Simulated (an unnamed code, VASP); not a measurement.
# How long does HSE06 take for Ta2O5?

The system is a crystal of composition Ta2O5. A run at the HSE06 level (14 atoms, 4×2×4 k mesh) took 1.9 min in the unnamed code, on one NVIDIA H100 GPU and 2 threads of an AMD EPYC 7R13 (Zen 3).

Cell: 14 atoms, space group Pmmn, edges of 3.836, 13.003 and 3.876 Å, angles of 90°, 13.81 Å³ per atom. Single points with forces, stress and bands on a path, run with the unnamed code. Settings: no spin polarisation. Hardware for each run: one NVIDIA H100 GPU and 2 threads of an AMD EPYC 7R13 (Zen 3).

| Method | Basis | k mesh | Gap (eV) | Pressure (GPa) | Largest force (eV/Å) | Wall time | Notes |
| --- | --- | --- | --- | --- | --- | --- | --- |
| PBE | PAW, 420 eV | 6×2×6 | 2.44 | 5.2 | 0.146 | 57 s |  |
| r²SCAN | PAW, 500 eV | 6×2×6 | 2.87 | 0.0 | 0.001 | 47 s |  |
| HSE06 | PAW, 420 eV | 4×2×4 | 3.85 | −1.0 | 0.129 | 1.9 min | also fields on a grid |
| PBE0 | PAW, 420 eV | 4×2×4 | 4.61 | −1.0 | 0.128 | 2.7 min |  |

No ratio to PBE is drawn for r²SCAN, HSE06 or PBE0, since the runs differ in settings.

Starting cell: 7 atoms, space group P2/m, edges of 3.841, 3.863 and 6.778 Å, angles of 90°, 105.6° and 90°, 13.84 Å³ per atom. Relaxations of cell and atoms, computed with VASP 6.6.1. Settings: no spin polarisation.

| Method | Basis | k mesh | Relaxed volume (Å³/atom) | Gap (eV) | Hardware | Notes |
| --- | --- | --- | --- | --- | --- | --- |
| LDA | PAW (O, Ta_pv), 600 eV | 8×8×4 | 13.56 | 2.07 | 1 MPI rank, AMD EPYC (Zen 5) |  |
| r²SCAN+U | PAW (O, Ta_pv), 660 eV | 7×7×4 | 14.40 | 3.51 | 4 MPI ranks, Intel Xeon Platinum 8559C (Emerald Rapids) | U = 6.2 eV on Ta |

Each step of the r²SCAN+U run was launched with `mpirun -np 4 vasp_std > vasp.out`.

Times are wall-clock times, each measured once on a host shared with other jobs, which makes it rough. Other jobs may have used the GPU too. The unnamed code was a development build of December 2026, and later builds may differ in speed. Gaps are read on the k mesh, which can miss the band edges. The results hold for the settings shown, and need not be converged.
